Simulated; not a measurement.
# CH2InNS: results and run times by method

CH2InNS has 6 atoms, and is taken here with a charge of −1 and with spin multiplicity 2. A run at the PBE0-D4/def2-TZVPD level (194 basis functions) needed 4.9 s, on 4 threads of an Arm Neoverse V2, building on an earlier run. Every run below took under ten seconds.

Neighbour distances: In–N 2.07 Å, C–S 1.59 Å, C–N 1.20 Å, In–H 1.70 Å. Single points, computed with an electronic-structure code. Settings: def2-TZVPD (194 functions); unrestricted; no search from other starts; core potential; started from an earlier run. Each run used 4 threads of an Arm Neoverse V2.

| Method | Energy (hartree) | Wall time |
| --- | --- | --- |
| PBE-D4 | −682.19641 | 3.4 s |
| r²SCAN-D4 | −682.46597 | 7.5 s |
| PBE0-D4 | −682.22094 | 4.9 s |

No ratio to PBE-D4 is drawn for r²SCAN-D4 or PBE0-D4, because of a start from an earlier run. The highest filled level lies above zero in at least one run, where the extra charge is then held only by the finite basis.

The PBE0-D4 run was launched with `dft run in.yaml --threads 4 --pin off --events-out ev --progress --plain --max-ram 3916MiB`.

Each time is the wall time of a single run on a host shared with other jobs, which makes it rough. The times of the program are those of a development build of December 2026. Results belong to these settings; their convergence is not shown here.
